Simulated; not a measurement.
How long does CCSD(T) take for C2H2O2S?

C2H2O2S has 7 atoms, and is taken here as neutral and with spin multiplicity 1. A run at the CCSD(T)/def2-TZVPP level (194 basis functions) finished in 1.8 min, on 2 threads of an Arm Neoverse V1. Every run below took under five minutes.

Neighbour distances: C–S 1.64 Å, C–O 1.29 to 1.32 Å, C–C 1.44 Å, O–H 0.97 to 0.98 Å. Single points, computed with an electronic-structure code. Each run used 2 threads of an Arm Neoverse V1.

Method      Basis                       Energy (hartree)  Correlation energy (hartree)  HOMO–LUMO gap (eV)  Dipole (D)  Wall time  Notes
BLYP-D4     def2-TZVPP (194 functions)  −626.03704        –                             1.95                –           2.4 s
revPBE-D4   def2-TZVPP (194 functions)  −625.94885        –                             1.93                –           2.4 s
B97M-V      def2-TZVPP (194 functions)  −625.91938        –                             2.50                –           11 s
r²SCAN-D4   def2-TZVPP (194 functions)  −625.92075        –                             2.27                2.66        6.5 s      also forces
HSE06-D4    def2-TZVPP (194 functions)  −625.65756        –                             3.30                –           3.9 s
PBE0-D4     def2-TZVPP (194 functions)  −625.67524        –                             4.08                –           3.5 s
r²SCANh-D4  def2-TZVPP (194 functions)  −625.90148        –                             3.09                –           6.5 s
PBE-QIDH    def2-TZVPP (194 functions)  −625.54124        –                             –                   –           8.0 s      9 frozen orbitals
MP2         def2-QZVPP (358 functions)  −625.18519        −1.00723                      –                   –           25 s       9 frozen orbitals
RPA@PBE     def2-TZVPP (194 functions)  −625.55957        −1.47659                      –                   –           6.0 s      9 frozen orbitals
CCSD(T)     def2-TZVPP (194 functions)  −625.16082        −1.00406                      –                   –           1.8 min    9 frozen orbitals

With matching settings and hardware, PBE-QIDH/def2-TZVPP took about 3.3 times as long as BLYP-D4/def2-TZVPP, RPA@PBE/def2-TZVPP about 2.5 times and CCSD(T)/def2-TZVPP about 44 times. No ratio to BLYP-D4/def2-TZVPP is drawn for r²SCAN-D4/def2-TZVPP or MP2/def2-QZVPP, since the runs differ in settings.

Neighbour distances at the start: C–S 1.67 Å, C–O 1.30 to 1.34 Å, C–C 1.43 Å, O–H 0.98 to 1.00 Å. Geometry optimisations, computed with an electronic-structure code.

Method     Basis                      Energy (hartree)  Dipole (D)  Wall time  Hardware
r²SCAN-D4  def2-SVP (84 functions)    −625.51153        2.73        72 s       1 thread, Arm Neoverse V1
PBE0-D4    def2-TZVP (173 functions)  −625.67240        2.69        54 s       2 threads, Arm Neoverse V1

No ratio is drawn from the two times, since the runs differ in hardware and settings.

The CCSD(T)/def2-TZVPP run was launched with:
    dft run in.yaml --threads 2 --pin off --events-out ev --progress --plain --max-ram 4352MiB

Times are wall-clock times, each measured once on a shared host, where other jobs can slow it. The program was a development build of December 2026, and later builds may differ in speed. Unless noted, its times include a search for a lower state from other starts. The results hold for the settings shown, and need not be converged.
